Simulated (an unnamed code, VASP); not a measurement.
# Ba8Zr5Sn3O24: results and run times by method

The system is a periodic cell of composition Ba8Zr5Sn3O24. A run at the HSE06 level (40 atoms, 1×1×1 shifted k mesh) needed 1.8 min in the unnamed code, on 7 threads of an Arm Neoverse V2.

Cell: 40 atoms, edges of 8.317 Å, angles of 90°, 14.38 Å³ per atom. Single point with forces, populations and analysis of states, run with the unnamed code. Settings: plane waves to 420 eV with PAW; a 1×1×1 shifted k mesh; no spin polarisation; symmetry off. HSE06 took 1.8 min on 7 threads of an Arm Neoverse V2. Result: gap 5.72 eV, largest force 0.193 eV/Å.

The cell is the same as above. Single point with forces, stress and fields on a grid, computed with VASP 6.6.1. Settings: plane waves to 600 eV with PAW (Ba_sv, O, Sn_d, Zr_sv); a 1×1×1 shifted k mesh; no spin polarisation; symmetry off. PBEsol result: gap 3.95 eV, pressure 1.1 GPa, largest force 0.052 eV/Å.

The HSE06 run was launched with `dft run in.yaml --threads 7 --pin off --max-ram 13300MiB --runs-dir r --events-out ev --progress --plain`.

Times are wall-clock times, each measured once on a host shared with other jobs, which makes it rough. The unnamed code was a development build of December 2026, and later builds may differ in speed. Gaps are read on the k mesh, which can miss the band edges. The 1×1×1 mesh is coarse, and a denser one would cost more. The results hold for the settings shown, and need not be converged.
